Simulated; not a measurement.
# What PBE and CCSD(T) cost for H3O2

H3O2 has 5 atoms, and is taken here with a charge of −1 and with spin multiplicity 1. A run at the CCSD(T)/def2-QZVPPD level (229 basis functions) took 30 s, on 4 threads of an Arm Neoverse V2. Every run below took under a minute.

Neighbour distances: O–H 0.96 Å. No bond of normal length joins HO, HO and H, which come within 1.22 Å. Single points, computed with an electronic-structure code. Each one ran with 4 threads of an Arm Neoverse V2.

| Method | Basis | Energy (hartree) | Correlation energy (hartree) | Wall time | Notes |
| --- | --- | --- | --- | --- | --- |
| LDA | def2-TZVPPD | −151.25129 | – | 0.24 s |  |
| PBE-D4 | def2-TZVPPD | −152.18931 | – | 0.37 s |  |
| r²SCAN-D4 | def2-TZVPPD | −152.26560 | – | 0.79 s |  |
| B3LYP-D4 | def2-TZVPPD | −152.35399 | – | 0.47 s |  |
| PBE0-D4 | def2-SVPD (70 functions) | −152.00678 | – | 0.25 s |  |
| ωB97M-V | def2-TZVPPD | −152.28706 | – | 1.2 s |  |
| B2PLYP | def2-TZVPPD | −152.24669 | – | 0.71 s | 2 frozen orbitals |
| CCSD(T) | def2-TZVPPD | −152.08989 | −0.57740 | 3.6 s | 2 frozen orbitals |
| CCSD(T) | def2-QZVPPD (229 functions) | −152.13264 | −0.61436 | 30 s | 2 frozen orbitals |

With matching settings and hardware, CCSD(T)/def2-TZVPPD took about 3.0 times as long as ωB97M-V/def2-TZVPPD. No ratio to ωB97M-V/def2-TZVPPD is drawn for B2PLYP/def2-TZVPPD or CCSD(T)/def2-QZVPPD, because of different settings or a very short run.

The CCSD(T)/def2-QZVPPD run was launched with `dft run input.yaml --threads 4 --pin off --max-ram 10240MiB --backend cpu --events-out ev --progress --plain --runs-dir out`.

Each time is the wall time of a single run on a host shared with other jobs, which makes it rough. The program was a development build of December 2026, and later builds may differ in speed. Unless noted, its times include a search for a lower state from other starts. The results hold for the settings shown, and need not be converged.
